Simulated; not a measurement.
What PBE and CCSD(T) cost for SiH6S

SiH6S has 8 atoms, and is taken here as neutral and with spin multiplicity 1. A run at the CCSD(T)/def2-TZVPP level (168 basis functions) needed 14 s, on 2 threads of an Arm Neoverse V2.

Neighbour distances: Si–S 2.14 Å, S–H 1.34 Å, Si–H 1.48 Å, H–H 0.75 Å. No bond of normal length joins SiH4S and H2, which come within 3.11 Å. The geometry need not be a minimum. Single points, run with an electronic-structure code. Each run used 2 threads of an Arm Neoverse V2.

Method     Basis                       Energy (hartree)  Correlation energy (hartree)  HOMO–LUMO gap (eV)  Wall time  Notes
BLYP-D4    def2-TZVPP (168 functions)  −691.29262        –                             –                   1.2 s
PBE-D4     def2-TZVPP (168 functions)  −690.96734        –                             –                   1.2 s
B97M-V     def2-TZVPP (168 functions)  −691.12591        –                             –                   6.0 s
r²SCAN-D4  def2-TZVPP (168 functions)  −691.24392        –                             –                   2.7 s
HF         STO-3G (24 functions)       −682.22700        –                             –                   0.10 s
B3LYP-D4   def2-TZVPP (168 functions)  −691.36001        –                             –                   1.8 s
PBE0-D4    def2-TZVPP (168 functions)  −691.03537        –                             7.62                1.7 s
ωB97M-V    def2-TZVPP (168 functions)  −691.23319        –                             –                   5.5 s
B2PLYP     def2-TZVPP (168 functions)  −691.04555        –                             –                   2.7 s      10 frozen orbitals
MP2        def2-QZVPP (320 functions)  −690.36400        −0.37203                      –                   8.0 s      10 frozen orbitals
RPA@PBE    def2-TZVPP (168 functions)  −690.60229        −0.66326                      –                   2.5 s      10 frozen orbitals
CCSD(T)    def2-TZVPP (168 functions)  −690.37825        −0.40739                      –                   14 s       10 frozen orbitals

On like hardware and at like settings, B2PLYP/def2-TZVPP took about 2.1 times as long as PBE-D4/def2-TZVPP, RPA@PBE/def2-TZVPP about 2.0 times and CCSD(T)/def2-TZVPP about 11 times. No ratio to PBE-D4/def2-TZVPP is drawn for MP2/def2-QZVPP, since the runs differ in settings.

The CCSD(T)/def2-TZVPP run was launched with:
    dft run in.yaml --threads 2 --pin off --events-out ev --progress --plain --max-ram 4352MiB

Each time is the wall time of a single run on a shared host, where other jobs can slow it. The program was a development build of December 2026, and later builds may differ in speed. Unless noted, its times include a search for a lower state from other starts. Results belong to these settings; their convergence is not shown here.
